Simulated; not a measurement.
# Timings for MgHf7O15: PBE, r²SCAN and more

The system is a periodic cell of composition MgHf7O15. A relaxation of cell and atoms at the r²SCAN level (23 atoms, 2×4×4 k mesh) took 2.2 min, on 8 threads of an AMD EPYC 9R45 (Zen 5). Every run below took under five minutes.

Starting cell: 23 atoms, space group Cm, edges of 10.064, 5.032 and 5.032 Å, angles of 90°, 11.08 Å³ per atom. Relaxations of cell and atoms, run with an electronic-structure code. Settings: a 2×4×4 k mesh; no spin polarisation.

| Method | Basis | Relaxed volume (Å³/atom) | Gap (eV) | Wall time | Hardware |
| --- | --- | --- | --- | --- | --- |
| PBE | PAW (an earlier set), 420 eV | 11.76 | 3.77 | 1.9 min | 8 threads, Intel Xeon 6975P-C (Granite Rapids) |
| PBEsol | PAW (an earlier set), 420 eV | 11.34 | 3.73 | 1.8 min | 8 threads, Intel Xeon 6975P-C (Granite Rapids) |
| r²SCAN | PAW (an earlier set), 500 eV | 11.46 | 4.32 | 2.2 min | 8 threads, AMD EPYC 9R45 (Zen 5) |

No ratio to PBE is drawn for r²SCAN, since the runs differ in hardware and settings.

The r²SCAN run was launched with `dft run input.yaml --threads 8 --pin off --max-ram 24576MiB --backend cpu --events-out ev --progress --plain --runs-dir out`.

Times are wall-clock times, each measured once on a shared host, where other jobs can slow it. The times of the program are those of a development build of December 2026. Gaps are read on the k mesh, which can miss the band edges. Results belong to these settings; their convergence is not shown here.
